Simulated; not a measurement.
Timings for BSiH5OCl2: PBE, CCSD(T) and more

BSiH5OCl2 has 10 atoms, and is taken here as neutral and with spin multiplicity 1. A run at the CCSD(T)/def2-TZVPP level (258 basis functions) finished in 24 s, on 8 threads of an AMD EPYC 9R45 (Zen 5).

Neighbour distances: B–Cl 1.75 to 1.76 Å, B–O 1.34 Å, Si–H 1.48 to 1.49 Å, O–H 0.96 Å. No bond of normal length joins BHOCl2 and SiH4, which come within 2.99 Å. The geometry need not be a minimum. Single points, run with an electronic-structure code. Each run used 8 threads of an AMD EPYC 9R45 (Zen 5).

Method     Basis                       Energy (hartree)  Correlation energy (hartree)  HOMO–LUMO gap (eV)  Wall time  Notes
BLYP-D4    def2-TZVPP (258 functions)  −1313.14942       –                             –                   0.60 s
PBE-D4     def2-TZVPP (258 functions)  −1312.52467       –                             –                   0.60 s
B97M-V     def2-TZVPP (258 functions)  −1312.85391       –                             –                   1.5 s
r²SCAN-D4  def2-TZVPP (258 functions)  −1313.03479       –                             –                   0.95 s
HF         STO-3G (42 functions)       −1296.00497       –                             –                   0.10 s
B3LYP-D4   def2-TZVPP (258 functions)  −1313.24941       –                             –                   0.80 s
PBE0-D4    def2-TZVPP (258 functions)  −1312.63661       –                             8.69                0.90 s
ωB97M-V    def2-TZVPP (258 functions)  −1313.06512       –                             –                   1.8 s
B2PLYP     def2-TZVPP (258 functions)  −1312.71862       –                             –                   1.3 s      17 frozen orbitals
MP2        def2-QZVPP (474 functions)  −1311.57272       −0.93394                      –                   4.3 s      17 frozen orbitals
RPA@PBE    def2-TZVPP (258 functions)  −1311.98404       −1.44835                      –                   1.3 s      17 frozen orbitals
CCSD(T)    def2-TZVPP (258 functions)  −1311.55639       −0.95679                      –                   24 s       17 frozen orbitals

With matching settings and hardware, B2PLYP/def2-TZVPP took about 0.87 times as long as B97M-V/def2-TZVPP, RPA@PBE/def2-TZVPP about 0.87 times and CCSD(T)/def2-TZVPP about 16 times. A ratio under one can come from fewer iterations or a quieter host. No ratio to B97M-V/def2-TZVPP is drawn for B3LYP-D4/def2-TZVPP, PBE0-D4/def2-TZVPP or MP2/def2-QZVPP, because of different settings or a very short run.

The CCSD(T)/def2-TZVPP run was launched with:
    dft run in.yaml --threads 8 --pin off --events-out ev --progress --plain --max-ram 19148MiB

Times are wall-clock times, each measured once on a host shared with other jobs, which makes it rough. The program was a development build of December 2026, and later builds may differ in speed. Unless noted, its times include a search for a lower state from other starts. The results hold for the settings shown, and need not be converged.
